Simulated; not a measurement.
# What LDA and CCSD(T) cost for CH9AlInNSi

CH9AlInNSi has 14 atoms, and is taken here as neutral and with spin multiplicity 1. A run at the CCSD(T)/def2-SVP level (135 basis functions) took 8.5 s, on 4 threads of an Intel Xeon Platinum 8488C (Sapphire Rapids).

Neighbour distances include: In–Si 2.91 Å, In–Al 2.90 Å, In–N 2.35 Å, In–C 2.17 Å. Single points, run with an electronic-structure code. Settings: core potential. Each run used 4 threads of an Intel Xeon Platinum 8488C (Sapphire Rapids).

| Method | Basis | Energy (hartree) | Correlation energy (hartree) | HOMO–LUMO gap (eV) | Dipole (D) | Wall time | Notes |
| --- | --- | --- | --- | --- | --- | --- | --- |
| LDA | def2-TZVPP (322 functions) | −817.03084 | – | 4.58 | – | 1.6 s |  |
| BLYP-D4 | def2-TZVPP (322 functions) | −820.35676 | – | 4.70 | – | 2.5 s |  |
| B97M-V | def2-TZVPP (322 functions) | −820.31343 | – | 5.11 | – | 7.5 s |  |
| r²SCAN-D4 | def2-TZVPP (322 functions) | −820.40188 | – | 5.26 | 2.54 | 4.6 s | also forces |
| HSE06-D4 | def2-TZVPP (322 functions) | −820.06977 | – | 5.83 | – | 4.1 s |  |
| LC-ωPBE | def2-TZVPP (322 functions) | −820.23861 | – | 11.02 | – | 3.3 s |  |
| PBE0-D4 | def2-TZVPP (322 functions) | −820.09077 | – | 6.58 | – | 4.0 s |  |
| B2PLYP | def2-TZVPP (322 functions) | −819.89416 | – | – | – | 7.0 s | 16 frozen orbitals |
| MP2 | def2-TZVPP (322 functions) | −818.62957 | −0.90784 | – | – | 6.0 s | 16 frozen orbitals |
| RPA@PBE | def2-TZVPP (322 functions) | −819.15214 | −1.50920 | – | – | 9.0 s | 16 frozen orbitals |
| CCSD(T) | def2-SVP (135 functions) | −818.08434 | −0.67139 | – | – | 8.5 s | 16 frozen orbitals |

At the same numerical settings on the same kind of machine, B2PLYP/def2-TZVPP took about 4.5 times as long as LDA/def2-TZVPP, MP2/def2-TZVPP about 3.9 times and RPA@PBE/def2-TZVPP about 5.8 times. No ratio to LDA/def2-TZVPP is drawn for r²SCAN-D4/def2-TZVPP or CCSD(T)/def2-SVP, since the runs differ in settings.

The CCSD(T)/def2-SVP run was launched with `dft run in.yaml --threads 4 --pin off --events-out ev --progress --plain --max-ram 10444MiB`.

Each time is the wall time of a single run on a host shared with other jobs, which makes it rough. The times of the program are those of a development build of December 2026. Unless noted, its times include a search for a lower state from other starts. Results belong to these settings; their convergence is not shown here.
